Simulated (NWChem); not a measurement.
# C2H8BFS: results and run times by method

C2H8BFS has 13 atoms, and is taken here as neutral and with spin multiplicity 1. A run at the TPSS-D3(BJ)/6-31+G* level (110 basis functions) needed 28 s in NWChem, on 1 thread of an AMD EPYC 9R45 (Zen 5). Every run below took under a minute.

Neighbour distances include: C–S 1.81 Å, B–S 1.75 Å, C–F 1.38 Å, C–H 1.09 Å. No bond of normal length joins CH5BS and CH3F, which come within 1.96 Å. Single point, run with NWChem 7.3.0. Settings: 6-31+G* (110 functions). TPSS-D3(BJ) took 28 s on 1 thread of an AMD EPYC 9R45 (Zen 5). Result: energy −603.95659 hartree, dipole 3.65 D.

Another geometry was used too. Neighbour distances include: C–S 1.81 Å, B–S 1.75 Å, C–F 1.38 Å, C–H 1.09 Å. No bond of normal length joins CH5BS and CH3F, which come within 2.71 Å. Single point, computed with NWChem 7.3.0. Settings: 6-31G* (90 functions). PBE took 40 s on 1 thread of an Intel Xeon Platinum 8488C (Sapphire Rapids). Result: energy −603.43436 hartree, dipole 3.26 D.

A busy host probably lengthened the run of PBE.

The TPSS-D3(BJ)/6-31+G* run was launched with `nwchem input.nw > input.out`.

Times are wall-clock times, each measured once on a shared host, where other jobs can slow it. Results belong to these settings; their convergence is not shown here.
